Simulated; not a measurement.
# SnGe: results and run times by method

The system is a crystal of composition SnGe. A run at the HSE06 level (4 atoms, 4×4×4 k mesh) finished in 3.2 min, on 2 threads of an Arm Neoverse V1. Every run below took under five minutes.

Cell: 4 atoms, space group Pmma, edges of 4.306, 4.355 and 6.164 Å, angles of 90°, 28.90 Å³ per atom. Single points with forces and stress, run with an electronic-structure code. Settings: no spin polarisation.

| Method | Basis | k mesh | Gap (eV) | Pressure (GPa) | Largest force (eV/Å) | Wall time | Hardware | Notes |
| --- | --- | --- | --- | --- | --- | --- | --- | --- |
| PBE | PAW, 420 eV | 4×4×4 | none | 2.3 | 0.064 | 3.1 s | 4 threads, Arm Neoverse N1 |  |
| r²SCAN | PAW, 500 eV | 6×6×4 | none | 0.0 | 0.001 | 13 s | 2 threads, Arm Neoverse V1 | also bands on a path |
| HSE06 | PAW, 420 eV | 4×4×4 | none | 0.1 | 0.049 | 3.2 min | 2 threads, Arm Neoverse V1 | also bands on a path |

No ratio to PBE is drawn for r²SCAN or HSE06, since the runs differ in hardware and settings.

Starting cell: 4 atoms, space group Pmma, edges of 4.373, 4.424 and 6.230 Å, angles of 90°, 30.13 Å³ per atom. Relaxation of cell and atoms, computed with an electronic-structure code. Further output: fields on a grid. Settings: plane waves to 500 eV with PAW; a 6×6×4 k mesh; no spin polarisation. r²SCAN took 71 s on 2 threads of an Arm Neoverse V1. Result: relaxed volume 28.90 Å³/atom, no gap.

The HSE06 run was launched with `dft run input.yaml --threads 2 --pin off --max-ram 2211MiB --backend cpu --events-out ev --progress --plain --runs-dir out`.

Times are wall-clock times, each measured once on a shared host, where other jobs can slow it. The times of the program are those of a development build of December 2026. The results hold for the settings shown, and need not be converged.
